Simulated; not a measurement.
What PBE and CCSD(T) cost for Na2O

Na2O has 3 atoms, and is taken here with a charge of +1 and with spin multiplicity 2. A run at the CCSD(T)/def2-TZVPP level (95 basis functions) finished in 12 s, on 4 threads of an Arm Neoverse V1, building on an earlier run. Every run below took under a minute.

Neighbour distances: Na–O 2.13 Å. Single points, run with an electronic-structure code. Settings: unrestricted; no search from other starts. Each one ran with 4 threads of an Arm Neoverse V1.

Method      Basis                      Energy (hartree)  Correlation energy (hartree)  Wall time  Notes
LDA         def2-TZVP (95 functions)   −397.39879        –                             1.4 s      started from an earlier run
PBE-D4      def2-TZVP (95 functions)   −399.33300        –                             3.2 s      started from an earlier run
r²SCAN-D4   def2-TZVP (95 functions)   −399.55572        –                             8.0 s      started from an earlier run
HF          6-31G (35 functions)       −398.40491        –                             0.20 s
B3LYP-D4    6-31G (35 functions)       −399.60784        –                             3.0 s
HSE06-D4    def2-TZVP (95 functions)   −399.35199        –                             11 s       started from an earlier run
r²SCANh-D4  def2-TZVP (95 functions)   −399.54635        –                             15 s       started from an earlier run
PBE-QIDH    def2-TZVP (95 functions)   −399.28338        –                             12 s       3 frozen orbitals; started from an earlier run
MP2         def2-TZVP (95 functions)   −398.99207        −0.52497                      0.70 s     3 frozen orbitals; started from an earlier run
RPA@PBE     def2-TZVP (95 functions)   −399.25983        −0.81162                      8.5 s      3 frozen orbitals; started from an earlier run
CCSD(T)     def2-TZVPP (95 functions)  −399.02237        −0.55527                      12 s       3 frozen orbitals; started from an earlier run

No ratio to PBE-D4/def2-TZVP is drawn for the higher levels, because of different settings or a start from an earlier run.

The CCSD(T)/def2-TZVPP run was launched with:
    dft run in.yaml --threads 4 --pin off --events-out ev --progress --plain --max-ram 3916MiB

Times are wall-clock times, each measured once on a host shared with other jobs, which makes it rough. The program was a development build of December 2026, and later builds may differ in speed. The results hold for the settings shown, and need not be converged.
